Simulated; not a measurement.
# What PBE and CCSD(T) cost for In4Sn

In4Sn has 5 atoms, and is taken here with a charge of +1 and with spin multiplicity 2. A run at the CCSD(T)/def2-SVP level (130 basis functions) finished in 4.4 min, on 4 threads of an Arm Neoverse V1, building on an earlier run. Every run below took under five minutes.

Neighbour distances: In–Sn 2.80 to 2.89 Å, In–In 2.91 Å. Single points, run with an electronic-structure code. Settings: unrestricted; no search from other starts; core potential. Hardware for each run: 4 threads of an Arm Neoverse V1.
- PBE-D4 (def2-TZVP, 250 functions; started from an earlier run): 26 s; energy −974.80474 hartree
- r²SCAN-D4 (def2-TZVP, 250 functions; started from an earlier run): 68 s; energy −975.12622 hartree
- PBE0-D4 (def2-TZVP, 250 functions): 2.2 min; energy −974.78164 hartree
- CCSD(T) (def2-SVP, 130 functions; 20 frozen orbitals; started from an earlier run): 4.4 min; energy −970.52658 hartree, correlation energy −0.44710 hartree

No ratio to PBE-D4/def2-TZVP is drawn for r²SCAN-D4/def2-TZVP, PBE0-D4/def2-TZVP or CCSD(T)/def2-SVP, because of different settings or a start from an earlier run. ⟨S²⟩ of the unrestricted determinant reaches 1.41, against 0.75 for a pure spin state.

The CCSD(T)/def2-SVP run was launched with `dft run in.yaml --threads 4 --pin off --events-out ev --progress --plain --max-ram 4787MiB`.

Each time is the wall time of a single run on a shared host, where other jobs can slow it. The program was a development build of December 2026, and later builds may differ in speed. Results belong to these settings; their convergence is not shown here.
